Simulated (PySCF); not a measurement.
# The cost of calculations on TmB2H8

TmB2H8 has 11 atoms, and is taken here with a charge of +1 and with spin multiplicity 1. A run at the CAM-B3LYP level (101 basis functions) needed 5.5 s in PySCF, on 2 threads of an Arm Neoverse V2, building on an earlier run.

Neighbour distances: Tm–B 2.33 Å, Tm–H 2.11 to 2.19 Å, B–H 1.20 to 1.27 Å. Single points with forces, computed with PySCF 2.14.0. Settings: Tm lcecp-1-SVP with ECP58, B def2-SVP, H def2-SVP (101 functions); density fitting; 12 f electrons in the core, outside the multiplicity; started from an earlier run. Each run used 2 threads of an Arm Neoverse V2.
- M06-L: 7.9 s; energy −93.08563 hartree, HOMO–LUMO gap 5.04 eV
- CAM-B3LYP: 5.5 s; energy −92.96888 hartree, HOMO–LUMO gap 8.50 eV

No cost ratio is given, because of a start from an earlier run.

The CAM-B3LYP run was launched with `OMP_NUM_THREADS=2 python run.py`.

Times are wall-clock times, each measured once on a shared host, where other jobs can slow it. The results hold for the settings shown, and need not be converged.
